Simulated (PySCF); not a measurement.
C4H12GeOSi: results and run times by method

C4H12GeOSi (SMILES [GeH3][O][SiH2]C1CCC1) has 19 atoms, and is taken here as neutral and with spin multiplicity 1. An NMR calculation at the PBE0/pcSseg-1 level (210 basis functions) finished in 65 s in PySCF, on 1 thread of an Arm Neoverse N1.

Neighbour distances include: Ge–O 1.76 Å, Si–O 1.65 Å, Si–C 1.88 Å, C–C 1.54 to 1.55 Å. NMR calculations, run with PySCF 2.14.0 (with in-house routines). Settings: pcSseg-1 (210 functions); density fitting. Hardware for each run: 1 thread of an Arm Neoverse N1.

Method  Mean C shielding (ppm)  Mean H shielding (ppm)  HOMO–LUMO gap (eV)  Wall time  Notes
KT2     155.4                   27.63                   5.42                81 s
PBE0    160.8                   27.88                   7.78                65 s       continuum solvent, water

No ratio is drawn from the two times, since the runs differ in settings.

Times are wall-clock times, each measured once on a host shared with other jobs, which makes it rough. Results belong to these settings; their convergence is not shown here.
